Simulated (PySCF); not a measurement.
# C2H7FSSi: results and run times by method

C2H7FSSi (SMILES CCS[SiH2]F) has 12 atoms, and is taken here as neutral and with spin multiplicity 1. A run at the B3LYP/def2-SVP level (113 basis functions) finished in 3.5 s in PySCF, on 1 thread of an Arm Neoverse V2. Every run below took under ten seconds.

Neighbour distances include: Si–S 2.13 Å, Si–F 1.61 Å, C–S 1.84 Å, C–C 1.52 Å. NMR calculation, run with PySCF 2.14.0 (with in-house routines). Settings: pcSseg-1 (134 functions); density fitting; continuum solvent, benzene. B97-2 took 8.3 s on 1 thread of an Arm Neoverse V2. Result: mean C shielding 158.3 ppm, mean H shielding 28.83 ppm, HOMO–LUMO gap 7.40 eV.

The geometry is the same as above. Single point, run with PySCF 2.14.0 (with in-house routines). Settings: def2-SVP (113 functions); density fitting; continuum solvent, benzene. B3LYP took 3.5 s on 1 thread of an Arm Neoverse V2. Result: energy −867.71633 hartree, HOMO–LUMO gap 7.30 eV, dipole 1.71 D.

Each time is the wall time of a single run on a shared host, where other jobs can slow it. The results hold for the settings shown, and need not be converged.
